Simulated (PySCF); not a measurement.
# Timings for C5H11FOSi2: ωB97X-D and CAM-B3LYP

C5H11FOSi2 (SMILES CO[SiH]1C=C[SiH](F)CC1) has 20 atoms, and is taken here as neutral and with spin multiplicity 1. An NMR calculation at the CAM-B3LYP/def2-SVP level (189 basis functions) finished in 44 s in PySCF, on 1 thread of an Arm Neoverse V1.

Neighbour distances include: Si–F 1.62 Å, Si–O 1.63 Å, Si–C 1.88 to 1.89 Å, C–O 1.40 Å. NMR calculations, run with PySCF 2.14.0 (with in-house routines). Settings: density fitting. Each one ran with 1 thread of an Arm Neoverse V1.

| Method | Basis | Mean C shielding (ppm) | Mean H shielding (ppm) | HOMO–LUMO gap (eV) | Wall time |
| --- | --- | --- | --- | --- | --- |
| CAM-B3LYP | def2-SVP (189 functions) | 123.0 | 28.28 | 9.27 | 44 s |
| ωB97X-D | 6-31G* (156 functions) | 126.4 | 28.79 | 10.46 | 35 s |

No cost ratio is given, since the runs differ in settings.

Times are wall-clock times, each measured once on a shared host, where other jobs can slow it. The results hold for the settings shown, and need not be converged.
